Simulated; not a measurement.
# CH3InO: results and run times by method

CH3InO has 6 atoms, and is taken here with a charge of −1 and with spin multiplicity 2. A run at the CCSD(T)/def2-TZVPD level (160 basis functions) needed 1.7 min, on 4 threads of an AMD EPYC 7B13 (Zen 3), building on an earlier run.

Neighbour distances: In–C 2.52 Å, C–O 1.13 Å, In–H 1.74 Å. Single points, computed with an electronic-structure code. Settings: def2-TZVPD (160 functions); unrestricted; no search from other starts; core potential; started from an earlier run. Each one ran with 4 threads of an AMD EPYC 7B13 (Zen 3).

| Method | Energy (hartree) | Correlation energy (hartree) | Wall time | Notes |
| --- | --- | --- | --- | --- |
| PBE-D4 | −305.12993 | – | 3.7 s |  |
| r²SCAN-D4 | −305.26600 | – | 6.5 s |  |
| PBE0-D4 | −305.12250 | – | 5.5 s |  |
| CCSD(T) | −304.37909 | −0.71324 | 1.7 min | 6 frozen orbitals |

No ratio to PBE-D4 is drawn for r²SCAN-D4, PBE0-D4 or CCSD(T), because of different settings or a start from an earlier run. The highest filled level lies above zero in at least one run, where the extra charge is then held only by the finite basis.

The CCSD(T) run was launched with `dft run in.yaml --threads 4 --pin off --events-out ev --progress --plain --max-ram 3916MiB`.

Each time is the wall time of a single run on a host shared with other jobs, which makes it rough. The program was a development build of December 2026, and later builds may differ in speed. The results hold for the settings shown, and need not be converged.
